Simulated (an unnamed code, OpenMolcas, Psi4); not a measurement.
# The cost of calculations on GaH2OCl

GaH2OCl has 5 atoms, and is taken here with a charge of +1 and with spin multiplicity 2.

Neighbour distances: Ga–Cl 2.14 Å, Ga–O 1.77 Å, Ga–H 1.54 Å, O–H 0.96 Å. Single points, computed with Psi4 1.11. Settings: def2-SVPD (104 functions); unrestricted.

| Method | Energy (hartree) | Correlation energy (hartree) | Wall time | Hardware | Notes |
| --- | --- | --- | --- | --- | --- |
| PBE | −2460.16148 | – | 1.7 min | 1 thread, AMD EPYC 7R43 (Zen 3) |  |
| revPBE | −2460.47462 | – | 63 s | 1 thread, AMD EPYC 7R43 (Zen 3) |  |
| M06-L | −2460.65779 | – | 2.6 min | 1 thread, AMD EPYC 7R43 (Zen 3) |  |
| r²SCAN | −2460.64312 | – | 3.5 min | 1 thread, AMD EPYC 7R43 (Zen 3) | also forces |
| HF | −2458.02402 | – | 17 s | 1 thread, Intel Xeon Platinum 8259CL (Cascade Lake) | also forces |
| B3LYP | −2460.77452 | – | 65 s | 1 thread, AMD EPYC 7R43 (Zen 3) |  |
| HSE06 | −2460.24559 | – | 73 s | 1 thread, Intel Xeon 6975P-C (Granite Rapids) | also forces |
| ωB97M-V | −2460.55027 | – | 3.5 min | 1 thread, Intel Xeon Platinum 8375C (Ice Lake) |  |
| B2PLYP | −2460.13339 | – | 62 s | 1 thread, Intel Xeon Platinum 8375C (Ice Lake) | 15 frozen orbitals; density fitting for correlation |
| MP2 | −2458.55534 | −0.53132 | 12 s | 1 thread, Intel Xeon Platinum 8259CL (Cascade Lake) | 15 frozen orbitals |
| MP3 | −2458.55250 | −0.52848 | 28 s | 1 thread, Intel Xeon Platinum 8259CL (Cascade Lake) | 15 frozen orbitals |
| CCSD | −2458.57204 | −0.54803 | 98 s | 1 thread, Intel Xeon 6975P-C (Granite Rapids) | 15 frozen orbitals |

At the same numerical settings on the same kind of machine, M06-L took about 2.5 times as long as revPBE. No ratio to revPBE is drawn for the other higher levels, since the runs differ in hardware or settings. MP2 gives 97 % of the correlation energy of CCSD. The T1 diagnostic reaches 0.049, so coupled cluster is less dependable here than usual.

The geometry is the same as above. Single points, computed with the unnamed code. Settings: def2-SVPD (104 functions); unrestricted. Each run used 1 thread of an Intel Xeon Platinum 8259CL (Cascade Lake).

| Method | Energy (hartree) | Correlation energy (hartree) | Notes |
| --- | --- | --- | --- |
| PBE | −2460.16148 | – |  |
| r²SCAN | −2460.64326 | – |  |
| HF | −2458.04012 | – |  |
| B3LYP | −2460.77483 | – |  |
| B2PLYP | −2460.13336 | – | 15 frozen orbitals |
| MP2 | −2458.53732 | −0.49721 | 15 frozen orbitals |
| CCSD(T) | −2458.57861 | −0.53849 | 15 frozen orbitals |

No ratio to PBE is drawn for the higher levels, because of different settings or searches for a lower state. MP2 gives 92 % of the correlation energy of CCSD(T). The T1 diagnostic reaches 0.046, so coupled cluster is less dependable here than usual.

The geometry is the same as above. Single points, run with OpenMolcas 26.06. Settings: def2-SVPD (104 functions); unrestricted. Hardware for each run: 1 thread of an AMD EPYC 7R43 (Zen 3).

| Method | Energy (hartree) |
| --- | --- |
| PBE | −2460.15662 |
| r²SCAN | −2460.64234 |
| HF | −2458.04012 |
| PBE0 | −2460.22295 |

The CCSD(T) run was launched with `dft run molecule.yaml --threads 1 --pin off --max-ram 3480MiB --events-out events.jsonl --progress --plain --runs-dir runs`.

Times are wall-clock times, each measured once on a host shared with other jobs, which makes it rough. The unnamed code was a development build of December 2026. Results belong to these settings; their convergence is not shown here.
